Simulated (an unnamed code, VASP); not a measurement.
Timings for SiP4Te2: r²SCAN

The system is a crystal of composition SiP4Te2. A relaxation of cell and atoms at the r²SCAN+rVV10 level (7 atoms, 4×6×4 k mesh) took 2.0 min in the unnamed code, on 4 threads of an Arm Neoverse V2.

Starting cell: 7 atoms, space group P2/m, edges of 6.588, 3.708 and 6.168 Å, angles of 90°, 111.4° and 90°, 20.05 Å³ per atom. Relaxation of cell and atoms, run with the unnamed code. Settings: plane waves to 500 eV with PAW; a 4×6×4 k mesh; no spin polarisation. r²SCAN+rVV10 took 2.0 min on 4 threads of an Arm Neoverse V2. Result: relaxed volume 21.96 Å³/atom, no gap.

The cell is the same as at the start above. Single point with forces and stress, computed with VASP 6.6.1. Settings: plane waves to 500 eV with PAW (P, Si, Te); a 4×6×4 k mesh; no spin polarisation; PBEsol. Result: no gap, pressure 0.1 GPa, largest force 0.007 eV/Å.

The r²SCAN+rVV10 run was launched with:
    dft run input.yaml --threads 4 --pin off --max-ram 4608MiB --backend cpu --events-out ev --progress --plain --runs-dir out

Each time is the wall time of a single run on a shared host, where other jobs can slow it. The times of the unnamed code are those of a development build of December 2026. Results belong to these settings; their convergence is not shown here.
